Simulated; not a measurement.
# Timings for CH6BrNSi: LC-ωPBE and HSE06

CH6BrNSi has 10 atoms, and is taken here with a charge of +1 and with spin multiplicity 2. A run at the HSE06/ANO-RCC-VTZP level (221 basis functions) needed 24 s, on 4 threads of an Arm Neoverse V2. Every run below took under a minute.

Neighbour distances include: Si–Br 2.25 Å, Si–N 1.71 Å, Si–C 1.85 Å, Si–H 1.48 Å. Single points with forces, run with an electronic-structure code. Settings: unrestricted. Each one ran with 4 threads of an Arm Neoverse V2.

| Method | Basis | Energy (hartree) | Wall time |
| --- | --- | --- | --- |
| HSE06 | ANO-RCC-VTZP (221 functions) | −2992.15687 | 24 s |
| LC-ωPBE | 6-31G (70 functions) | −2958.85796 | 3.2 s |

No cost ratio is given, since the runs differ in settings.

The HSE06/ANO-RCC-VTZP run was launched with `dft run in.yaml --threads 4 --pin off --events-out ev --progress --plain --max-ram 10444MiB`.

Each time is the wall time of a single run on a host shared with other jobs, which makes it rough. The times of the program are those of a development build of December 2026. Unless noted, its times include a search for a lower state from other starts. The results hold for the settings shown, and need not be converged.
